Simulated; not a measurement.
# Timings for C2H9BSSi: PBE, CCSD(T) and more

C2H9BSSi (SMILES CBS[SiH2]C) has 14 atoms, and is taken here as neutral and with spin multiplicity 1. A run at the CCSD(T)/def2-TZVPP level (303 basis functions) took 12 min, on 4 threads of an Arm Neoverse V2.

Neighbour distances include: Si–S 2.16 Å, B–S 1.79 Å, Si–C 1.86 Å, B–C 1.56 Å. Single points, computed with an electronic-structure code. Each run used 4 threads of an Arm Neoverse V2.

| Method | Basis | Energy (hartree) | Correlation energy (hartree) | HOMO–LUMO gap (eV) | Dipole (D) | Wall time | Notes |
| --- | --- | --- | --- | --- | --- | --- | --- |
| PBE-D4 | def2-TZVPP (303 functions) | −793.80882 | – | 4.80 | 1.19 | 3.0 s | also forces |
| r²SCAN-D4 | def2-TZVPP (303 functions) | −794.16815 | – | 5.36 | 1.27 | 6.0 s | also forces |
| PBE0-D4 | def2-TZVPP (303 functions) | −793.89755 | – | 6.86 | – | 3.8 s |  |
| ωB97M-V | def2-TZVPP (303 functions) | −794.17195 | – | 10.95 | 1.23 | 14 s | also forces |
| ωB97X-V | def2-TZVPP (303 functions) | −794.15562 | – | 11.30 | – | 9.5 s |  |
| B2PLYP | def2-TZVPP (303 functions) | −793.93062 | – | – | – | 7.0 s | 13 frozen orbitals |
| MP2 | def2-QZVPP (581 functions) | −793.09374 | −0.81452 | – | – | 28 s | 13 frozen orbitals |
| CCSD(T) | def2-TZVPP (303 functions) | −793.11738 | −0.86325 | – | – | 12 min | 13 frozen orbitals |

With matching settings and hardware, r²SCAN-D4/def2-TZVPP took about 2.0 times as long as PBE-D4/def2-TZVPP, and ωB97M-V/def2-TZVPP about 4.7 times. No ratio to PBE-D4/def2-TZVPP is drawn for the other higher levels, since the runs differ in settings.

The CCSD(T)/def2-TZVPP run was launched with `dft run in.yaml --threads 4 --pin off --events-out ev --progress --plain --max-ram 10444MiB`.

Times are wall-clock times, each measured once on a host shared with other jobs, which makes it rough. The program was a development build of December 2026, and later builds may differ in speed. Unless noted, its times include a search for a lower state from other starts. The results hold for the settings shown, and need not be converged.
